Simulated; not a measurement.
# How long does HSE06 take for CuIn15O23?

The system is a supercell of composition CuIn15O23. A run at the HSE06 level (39 atoms, 1×1×1 shifted k mesh) needed 65 s, on 8 threads of an Intel Xeon Platinum 8488C (Sapphire Rapids), building on an earlier run.

Cell: 39 atoms, edges of 8.910 Å, angles of 109.5°, 13.96 Å³ per atom. Single points with forces, run with an electronic-structure code. Settings: a 1×1×1 shifted k mesh; no spin polarisation. Hardware for each run: 8 threads of an Intel Xeon Platinum 8488C (Sapphire Rapids).

| Method | Basis | Gap (eV) | Largest force (eV/Å) | Wall time | Notes |
| --- | --- | --- | --- | --- | --- |
| LDA | PAW (an earlier set), 420 eV | 0.40 | 0.367 | 5.2 s |  |
| PBE | PAW (an earlier set), 550 eV | 0.39 | 0.025 | 6.0 s |  |
| r²SCAN | PAW (an earlier set), 500 eV | 0.44 | 0.250 | 12 s |  |
| HSE06 | PAW (an earlier set), 420 eV | 1.46 | 0.688 | 65 s | started from an earlier run; also populations and analysis of states |

No ratio to PBE is drawn for r²SCAN or HSE06, since the runs differ in settings. From LDA to HSE06 the gap goes from 0.40 to 1.46 eV. At one k point in this cell, the results of HSE06 may be off.

The HSE06 run was launched with `dft run input.yaml --threads 8 --pin off --max-ram 18841MiB --backend cpu --events-out ev --progress --plain --runs-dir out`.

Each time is the wall time of a single run on a shared host, where other jobs can slow it. The times of the program are those of a development build of December 2026. Gaps lie between the cell's highest filled and lowest empty level on the k mesh. The 1×1×1 mesh is coarse, and a denser one would cost more. Results belong to these settings; their convergence is not shown here.
